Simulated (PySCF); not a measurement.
# C5H9GeN at 3 levels of theory: results, times and hardware

C5H9GeN (SMILES C[NH][GeH]1[CH]=CC=[CH]1) has 16 atoms, and is taken here as neutral and with spin multiplicity 1. An NMR calculation at the PBE0/pcSseg-1 level (188 basis functions) finished in 28 s in PySCF, on 1 thread of an Intel Xeon Platinum 8488C (Sapphire Rapids).

Neighbour distances include: Ge–N 1.83 Å, Ge–C 1.96 to 1.98 Å, C–N 1.45 Å, C–C 1.33 to 1.46 Å. NMR calculations, computed with PySCF 2.14.0 (with in-house routines). Settings: density fitting. Each one ran with 1 thread of an Intel Xeon Platinum 8488C (Sapphire Rapids).

| Method | Basis | Mean C shielding (ppm) | Mean H shielding (ppm) | HOMO–LUMO gap (eV) | Wall time | Notes |
| --- | --- | --- | --- | --- | --- | --- |
| KT3 | 6-31G* (134 functions) | 90.4 | 28.29 | 3.03 | 26 s | also field gradients and a triplet excitation |
| OLYP | 6-31G* (134 functions) | 85.1 | 28.14 | 2.95 | 25 s |  |
| PBE0 | pcSseg-1 (188 functions) | 64.9 | 27.23 | 5.01 | 28 s | also field gradients |

No ratio to KT3/6-31G* is drawn for PBE0/pcSseg-1, since the runs differ in settings.

Each time is the wall time of a single run on a host shared with other jobs, which makes it rough. The results hold for the settings shown, and need not be converged.
